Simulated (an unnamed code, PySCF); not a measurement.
# Timings for C4H14BN: r²SCAN and more

C4H14BN (SMILES [BH3-][NH2+]CCCC) has 20 atoms, and is taken here as neutral and with spin multiplicity 1.

Neighbour distances include: C–N 1.46 Å, C–C 1.52 to 1.53 Å, B–N 1.64 Å, N–H 1.01 to 1.02 Å. Single points, computed with the unnamed code. Each one ran with 4 threads of an Arm Neoverse V1.

| Method | Basis | Energy (hartree) | Wall time | Notes |
| --- | --- | --- | --- | --- |
| r²SCAN-D4 | def2-SVP (154 functions) | −240.12410 | 1.9 s | no search from other starts |
| HF | STO-3G (44 functions) | −235.91632 | 0.18 s |  |

No cost ratio is given, since the runs differ in settings.

Another geometry was used too. Neighbour distances include: C–N 1.47 Å, B–N 1.63 Å, C–C 1.52 Å, N–H 1.02 Å. TDDFT calculation with polarisability, run with PySCF 2.14.0 (with in-house routines). Settings: def2-SVPD (232 functions); density fitting; CAM-B3LYP (6 singlets). Result: lowest singlet excitation 6.95 eV, HOMO–LUMO gap 9.81 eV.

The r²SCAN-D4/def2-SVP run was launched with `dft run input.yaml --threads 4 --pin off --max-ram 7830MiB --events-out events.jsonl --progress --plain --runs-dir runs`.

Times are wall-clock times, each measured once on a shared host, where other jobs can slow it. The times of the unnamed code are those of a development build of December 2026. Unless noted, its times include a search for a lower state from other starts. Results belong to these settings; their convergence is not shown here.
